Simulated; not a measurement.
# What PBE and r²SCAN cost for La2Ta

The system is a crystal of composition La2Ta. A run at the r²SCAN level (3 atoms, 12×12×12 k mesh) needed 55 s, on 1 thread of an Arm Neoverse V1. Every run below took under five minutes.

Cell: 3 atoms, space group R-3m, edges of 9.055 Å, angles of 21.2°, 28.22 Å³ per atom. Single points with forces and stress, run with an electronic-structure code. Settings: a 12×12×12 k mesh; no spin polarisation. Each run used 1 thread of an Arm Neoverse V1.

| Method | Basis | Gap (eV) | Pressure (GPa) | Largest force (eV/Å) | Wall time | Notes |
| --- | --- | --- | --- | --- | --- | --- |
| PBE | PAW, 420 eV | none | 0.0 | 0.000 | 65 s | also bands on a path, DOS, Bader charges and populations |
| r²SCAN | PAW, 500 eV | none | −0.6 | 0.089 | 55 s |  |

No ratio is drawn from the two times, since the runs differ in settings.

The r²SCAN run was launched with `dft run input.yaml --threads 1 --pin off --max-ram 2560MiB --backend cpu --events-out ev --progress --plain --runs-dir out`.

Each time is the wall time of a single run on a host shared with other jobs, which makes it rough. The times of the program are those of a development build of December 2026. The results hold for the settings shown, and need not be converged.
